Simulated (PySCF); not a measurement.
# C3H8OSe at 2 levels of theory: results, times and hardware

C3H8OSe (SMILES COCC[SeH]) has 13 atoms, and is taken here as neutral and with spin multiplicity 1. A TDDFT calculation at the PBE0/def2-SVPD level (188 basis functions) finished in 17 s in PySCF, on 1 thread of an Arm Neoverse V2. Every run below took under a minute.

Neighbour distances include: C–Se 1.97 Å, C–O 1.41 Å, C–C 1.52 Å, Se–H 1.44 Å. TDDFT calculations with polarisability, computed with PySCF 2.14.0 (with in-house routines). Settings: density fitting.
- BP86 (3-21G, 74 functions; 6 singlets; also fields on a grid): 12 s on 1 thread of an Arm Neoverse V1; lowest singlet excitation 5.31 eV, HOMO–LUMO gap 4.98 eV
- PBE0 (def2-SVPD, 188 functions; 6 singlets and 2 triplets): 17 s on 1 thread of an Arm Neoverse V2; lowest singlet excitation 5.02 eV, HOMO–LUMO gap 6.55 eV

No cost ratio is given, since the runs differ in hardware and settings.

Each time is the wall time of a single run on a host shared with other jobs, which makes it rough. Results belong to these settings; their convergence is not shown here.
